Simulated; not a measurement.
# The cost of calculations on C9H10

C9H10 has 19 atoms, and is taken here with a charge of +1 and with spin multiplicity 2. A run at the B2GP-PLYP/6-31++G** level (222 basis functions) needed 92 s, on 2 threads of an AMD EPYC 7R13 (Zen 3). Every run below took under five minutes.

Neighbour distances: C–C 1.26 to 1.67 Å, C–H 0.98 to 1.25 Å. The geometry need not be a minimum. Single point, run with an electronic-structure code. Settings: cc-pVTZ (410 functions); unrestricted. wPBEh took 8.0 s on one NVIDIA H100 GPU and 2 threads of an AMD EPYC 7R13 (Zen 3). Result: energy −348.25657 hartree.

Another geometry was used too. Neighbour distances: C–C 1.33 to 1.54 Å, C–H 1.07 to 1.15 Å. The geometry need not be a minimum. Single point with forces, computed with an electronic-structure code. Settings: 6-31++G** (222 functions); unrestricted. B2GP-PLYP (9 frozen orbitals) took 92 s on 2 threads of an AMD EPYC 7R13 (Zen 3). Result: energy −348.19440 hartree.

The B2GP-PLYP/6-31++G** run was launched with `dft run in.yaml --threads 2 --pin off --events-out ev --progress --plain --max-ram 22528MiB --backend cpu`.

Times are wall-clock times, each measured once on a host shared with other jobs, which makes it rough. Other jobs may have used the GPU too. The times of the program are those of a development build of December 2026. Unless noted, its times include a search for a lower state from other starts. Results belong to these settings; their convergence is not shown here.
